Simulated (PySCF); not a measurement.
# Timings for C7H13P: KT3 and PBE0

C7H13P (SMILES CC#CPC(C)(C)C) has 21 atoms, and is taken here as neutral and with spin multiplicity 1. An NMR calculation at the PBE0/pcSseg-1 level (208 basis functions) needed 36 s in PySCF, on 1 thread of an Arm Neoverse V2. Every run below took under a minute.

Neighbour distances: C–P 1.77 to 1.89 Å, C–C 1.22 to 1.53 Å, P–H 1.43 Å, C–H 1.10 Å. NMR calculations, computed with PySCF 2.14.0 (with in-house routines). Settings: pcSseg-1 (208 functions); density fitting. Each one ran with 1 thread of an Arm Neoverse V2.

| Method | Mean C shielding (ppm) | Mean H shielding (ppm) | HOMO–LUMO gap (eV) | Wall time | Notes |
| --- | --- | --- | --- | --- | --- |
| KT3 | 138.9 | 29.66 | 4.64 | 45 s |  |
| PBE0 | 138.8 | 29.55 | 6.68 | 36 s | continuum solvent, dimethylsulfoxide |

No ratio is drawn from the two times, since the runs differ in settings.

Each time is the wall time of a single run on a host shared with other jobs, which makes it rough. Results belong to these settings; their convergence is not shown here.
